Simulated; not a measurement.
# K2PtH4: results and run times by method

The system is a crystal of composition K2PtH4. A relaxation of cell and atoms at the r²SCAN+rVV10 level (7 atoms, 8×8×8 k mesh) took 3.5 min, on 4 threads of an Intel Xeon Platinum 8488C (Sapphire Rapids). Every run below took under five minutes.

Starting cell: 7 atoms, space group Amm2, edges of 3.482, 9.309 and 9.309 Å, angles of 21.2°, 90° and 90°, 15.56 Å³ per atom. Relaxation of cell and atoms, computed with an electronic-structure code. Settings: plane waves to 500 eV with PAW; an 8×8×8 k mesh; no spin polarisation. r²SCAN+rVV10 took 3.5 min on 4 threads of an Intel Xeon Platinum 8488C (Sapphire Rapids). Result: relaxed volume 15.96 Å³/atom, no gap.

Starting cell: 7 atoms, space group Amm2, edges of 4.068, 7.980 and 7.980 Å, angles of 29.5°, 90° and 90°, 18.23 Å³ per atom. Relaxation of cell and atoms, computed with an electronic-structure code. Settings: plane waves to 420 eV with PAW; a 6×6×6 k mesh; no spin polarisation. PBEsol took 52 s on 4 threads of an Intel Xeon Platinum 8488C (Sapphire Rapids). Result: relaxed volume 15.56 Å³/atom, no gap.

The r²SCAN+rVV10 run was launched with `dft run input.yaml --threads 4 --pin off --max-ram 4608MiB --backend cpu --events-out ev --progress --plain --runs-dir out`.

Times are wall-clock times, each measured once on a shared host, where other jobs can slow it. The program was a development build of December 2026, and later builds may differ in speed. Results belong to these settings; their convergence is not shown here.
